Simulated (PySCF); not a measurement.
# How long does B3LYP take for C4H7NO2Si2?

C4H7NO2Si2 (SMILES N#CCC1[SiH2]O[SiH2]C1=O) has 16 atoms, and is taken here as neutral and with spin multiplicity 1. A TDDFT calculation at the B3LYP/def2-SVPD level (250 basis functions) needed 64 s in PySCF, on 1 thread of an Arm Neoverse V2. Every run below took under five minutes.

Neighbour distances include: Si–O 1.64 Å, Si–C 1.92 to 1.93 Å, C–O 1.21 Å, C–N 1.14 Å. TDDFT calculation with polarisability, run with PySCF 2.14.0 (with in-house routines). Settings: def2-SVPD (250 functions); density fitting. B3LYP (8 singlets and 3 triplets) took 64 s on 1 thread of an Arm Neoverse V2. Result: lowest singlet excitation 3.34 eV, HOMO–LUMO gap 4.94 eV.

The geometry is the same as above. NMR calculation with field gradients, run with PySCF 2.14.0 (with in-house routines). Settings: pcSseg-1 (202 functions); density fitting. PBE0 took 38 s on 1 thread of an Arm Neoverse V2. Result: mean C shielding 78.8 ppm, mean H shielding 27.66 ppm, HOMO–LUMO gap 5.49 eV.

Each time is the wall time of a single run on a shared host, where other jobs can slow it. Results belong to these settings; their convergence is not shown here.
